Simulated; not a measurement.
# The cost of calculations on C4H12SZn

C4H12SZn has 18 atoms, and is taken here as neutral and with spin multiplicity 1. A run at the CCSD(T)/def2-TZVP level (263 basis functions) needed 4.2 s, on one NVIDIA H100 GPU and 5 threads of an AMD EPYC 7R13 (Zen 3).

Neighbour distances include: Zn–S 2.54 Å, Zn–C 1.96 to 2.13 Å, C–C 1.53 Å, Zn–H 1.84 Å. Single points, computed with an electronic-structure code. Each one ran with one NVIDIA H100 GPU and 5 threads of an AMD EPYC 7R13 (Zen 3).

| Method | Basis | Energy (hartree) | Wall time |
| --- | --- | --- | --- |
| PBE-QIDH | def2-TZVPP | −2336.31699 | 4.2 s |
| MP2 | def2-TZVPP | −2335.22905 | 3.4 s |
| CCSD(T) | def2-TZVP (263 functions) | −2335.18749 | 4.2 s |

No ratio to PBE-QIDH/def2-TZVPP is drawn for MP2/def2-TZVPP or CCSD(T)/def2-TZVP, because of different settings or a GPU on a shared host.

Neighbour distances include: Zn–S 2.54 Å, Zn–C 1.96 to 2.13 Å, C–C 1.53 Å, Zn–H 1.84 Å. The geometry comes from a search for a transition state. Single points with forces, computed with an electronic-structure code. Settings: def2-TZVPP. Each one ran with 8 threads of an AMD EPYC 9R45 (Zen 5).

| Method | Energy (hartree) | Dipole (D) | Wall time |
| --- | --- | --- | --- |
| PBE-D4 | −2336.60632 | 1.80 | 1.4 s |
| r²SCAN-D4 | −2337.12429 | 1.87 | 2.2 s |
| PBE0-D4 | −2336.68335 | 1.87 | 2.9 s |

With matching settings and hardware, r²SCAN-D4 took about 1.5 times as long as PBE-D4, and PBE0-D4 about 2.1 times.

The PBE0-D4/def2-TZVPP run was launched with `dft run input.yaml --threads 8 --pin off --max-ram 24576MiB --backend cpu --events-out ev --progress --plain --runs-dir out`.

Each time is the wall time of a single run on a host shared with other jobs, which makes it rough. Other jobs may have used the GPU too. The program was a development build of December 2026, and later builds may differ in speed. Unless noted, its times include a search for a lower state from other starts. Results belong to these settings; their convergence is not shown here.
